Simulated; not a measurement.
# The cost of calculations on Cu8In3Ga5Se16

The system is a periodic cell of composition Cu8In3Ga5Se16. A run at the HSE06 level (64 atoms, 1×1×1 k mesh) took 70 s, on one NVIDIA GB300 GPU and 8 threads of an Arm Neoverse V2.

Cell: 64 atoms, space group P1, edges of 11.272, 11.278 and 11.292 Å, angles of 90°, 22.43 Å³ per atom. Single point with forces, populations and analysis of states, run with an electronic-structure code. Settings: plane waves to 420 eV with PAW; a 1×1×1 k mesh; no spin polarisation. HSE06 took 70 s on one NVIDIA GB300 GPU and 8 threads of an Arm Neoverse V2. Result: gap 1.14 eV, largest force 0.653 eV/Å.

The forces show that the atoms are well away from equilibrium.

Starting cell: 64 atoms, space group P1, edges of 11.286, 11.286 and 11.270 Å, angles of 90°, 22.43 Å³ per atom. Relaxation of the atoms and part of the cell, run with an electronic-structure code. Further output: populations. Settings: plane waves to 420 eV with PAW; a 1×1×1 shifted k mesh; no spin polarisation; symmetry off. PBEsol took 20 s on one NVIDIA GB300 GPU and 8 threads of an Arm Neoverse V2. Result: relaxed volume 22.43 Å³/atom, gap 1.07 eV.

The HSE06 run was launched with `dft run in.yaml --threads 8 --pin off --max-ram 118750MiB --runs-dir r --events-out ev --progress --plain --backend cuda --devices 0,`.

Times are wall-clock times, each measured once on a shared host, where other jobs can slow it. Other jobs may have used the GPU too. The program was a development build of December 2026, and later builds may differ in speed. Gaps are read on the k mesh, which can miss the band edges. Results belong to these settings; their convergence is not shown here.
